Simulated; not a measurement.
# What BLYP and CCSD(T) cost for CHFSe

CHFSe (SMILES FC=[Se]) has 4 atoms, and is taken here as neutral and with spin multiplicity 1. A run at the CCSD(T)/def2-TZVPP level (124 basis functions) took 6.0 s, on 2 threads of an Arm Neoverse V1. Every run below took under ten seconds.

Neighbour distances: C–Se 1.73 Å, C–F 1.32 Å, C–H 1.09 Å. Single points, run with an electronic-structure code. Hardware for each run: 2 threads of an Arm Neoverse V1.

| Method | Basis | Energy (hartree) | Correlation energy (hartree) | HOMO–LUMO gap (eV) | Dipole (D) | Wall time | Notes |
| --- | --- | --- | --- | --- | --- | --- | --- |
| BLYP-D4 | def2-TZVPP (124 functions) | −2540.15461 | – | 2.37 | – | 1.1 s |  |
| revPBE-D4 | def2-TZVPP (124 functions) | −2539.89592 | – | 2.43 | – | 1.1 s |  |
| B97M-V | def2-TZVPP (124 functions) | −2539.64954 | – | 2.90 | – | 4.5 s |  |
| r²SCAN-D4 | def2-TZVPP (124 functions) | −2540.05155 | – | 2.73 | 1.37 | 2.6 s | also forces |
| HSE06-D4 | def2-TZVPP (124 functions) | −2539.69740 | – | 3.66 | – | 1.5 s |  |
| PBE0-D4 | def2-TZVPP (124 functions) | −2539.70026 | – | 4.44 | – | 1.2 s |  |
| r²SCAN0-D4 | def2-TZVPP (124 functions) | −2540.02042 | – | 4.65 | – | 2.4 s |  |
| B2PLYP | def2-TZVPP (124 functions) | −2539.66267 | – | – | – | 2.5 s | 11 frozen orbitals |
| MP2 | def2-QZVPP (233 functions) | −2538.81360 | −1.01354 | – | – | 7.0 s | 11 frozen orbitals |
| RPA@PBE | def2-TZVPP (124 functions) | −2538.72539 | −1.02444 | – | – | 2.0 s | 11 frozen orbitals |
| CCSD(T) | def2-TZVPP (124 functions) | −2538.45760 | −0.71106 | – | – | 6.0 s | 11 frozen orbitals |

On like hardware and at like settings, B2PLYP/def2-TZVPP took about 2.3 times as long as BLYP-D4/def2-TZVPP, RPA@PBE/def2-TZVPP about 1.9 times and CCSD(T)/def2-TZVPP about 5.7 times. No ratio to BLYP-D4/def2-TZVPP is drawn for r²SCAN-D4/def2-TZVPP or MP2/def2-QZVPP, since the runs differ in settings.

The CCSD(T)/def2-TZVPP run was launched with `dft run in.yaml --threads 2 --pin off --events-out ev --progress --plain --max-ram 4352MiB`.

Each time is the wall time of a single run on a shared host, where other jobs can slow it. The times of the program are those of a development build of December 2026. Unless noted, its times include a search for a lower state from other starts. The results hold for the settings shown, and need not be converged.
